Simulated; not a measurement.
# Timings for Re3Pd: PBE and r²SCAN

The system is a crystal of composition Re3Pd. A relaxation of cell and atoms at the r²SCAN level (8 atoms, 12×12×8 k mesh) took 4.0 min, on 4 threads of an Arm Neoverse N1.

Starting cell: 8 atoms, space group P6_3/mmc, edges of 5.565, 5.565 and 4.428 Å, angles of 90°, 90° and 120°, 14.85 Å³ per atom. Relaxations of cell and atoms, run with an electronic-structure code. Settings: a 12×12×8 k mesh; no spin polarisation.

| Method | Basis | Relaxed volume (Å³/atom) | Gap (eV) | Wall time | Hardware |
| --- | --- | --- | --- | --- | --- |
| PBE | PAW, 420 eV | 14.83 | none | 5.9 min | 1 thread, Intel Xeon at 2.5 GHz (Skylake/Cascade Lake) |
| r²SCAN | PAW, 500 eV | 14.55 | none | 4.0 min | 4 threads, Arm Neoverse N1 |

No cost ratio is given, since the runs differ in hardware and settings.

The r²SCAN run was launched with `dft run input.yaml --threads 4 --pin off --max-ram 8192MiB --backend cpu --events-out ev --progress --plain --runs-dir out`.

Each time is the wall time of a single run on a shared host, where other jobs can slow it. The times of the program are those of a development build of December 2026. Results belong to these settings; their convergence is not shown here.
